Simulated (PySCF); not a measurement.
# How long does B3LYP take for C2N?

C2N has 3 atoms, and is taken here with a charge of +1 and with spin multiplicity 1. A run at the B3LYP-D3(BJ)/def2-TZVP level (93 basis functions) finished in 0.84 s in PySCF, on 1 thread of an Intel Xeon at 2.8 GHz.

Neighbour distances: C–N 1.18 Å, C–C 1.39 Å. Single points, run with PySCF 2.14.0 (with in-house routines). Settings: def2-TZVP (93 functions); density fitting. Each run used 1 thread of an Intel Xeon at 2.8 GHz.

| Method | Energy (hartree) | HOMO–LUMO gap (eV) | Wall time |
| --- | --- | --- | --- |
| OPBE | −130.32951 | 2.27 | 1.7 s |
| HF | −129.65814 | 12.93 | 0.24 s |
| B3LYP-D3(BJ) | −130.39669 | 4.58 | 0.84 s |
| PBE0-D3(BJ) | −130.22708 | 5.08 | 0.76 s |
| ωB97X-D3(BJ) | −130.42455 | 10.20 | 0.95 s |

No ratio to OPBE is drawn for B3LYP-D3(BJ), PBE0-D3(BJ) or ωB97X-D3(BJ), because of a very short run.

Times are wall-clock times, each measured once on a host shared with other jobs, which makes it rough. Results belong to these settings; their convergence is not shown here.
